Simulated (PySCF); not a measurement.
# The cost of calculations on C5H5

C5H5 (SMILES C=[C+]C#CC) has 10 atoms, and is taken here with a charge of +1 and with spin multiplicity 1. A run at the B3LYP-D3(BJ)/def2-TZVP level (185 basis functions) finished in 13 s in PySCF, on 1 thread of an Intel Xeon at 2.5 GHz. Every run below took under a minute.

Neighbour distances: C–C 1.23 to 1.40 Å, C–H 1.08 to 1.10 Å. Single point, run with PySCF 2.14.0 (with in-house routines). Settings: def2-TZVP (185 functions); density fitting. B3LYP-D3(BJ) took 13 s on 1 thread of an Intel Xeon at 2.5 GHz. Result: energy −193.21891 hartree, HOMO–LUMO gap 3.56 eV.

Another geometry was used too. Neighbour distances: C–C 1.24 to 1.42 Å, C–H 1.10 to 1.11 Å. Single point, run with PySCF 2.14.0 (with in-house routines). Settings: def2-TZVP (185 functions); density fitting. ωB97X-D3(BJ) took 5.9 s on 1 thread of an Arm Neoverse V1. Result: energy −193.27555 hartree, HOMO–LUMO gap 8.23 eV.

Times are wall-clock times, each measured once on a host shared with other jobs, which makes it rough. Results belong to these settings; their convergence is not shown here.
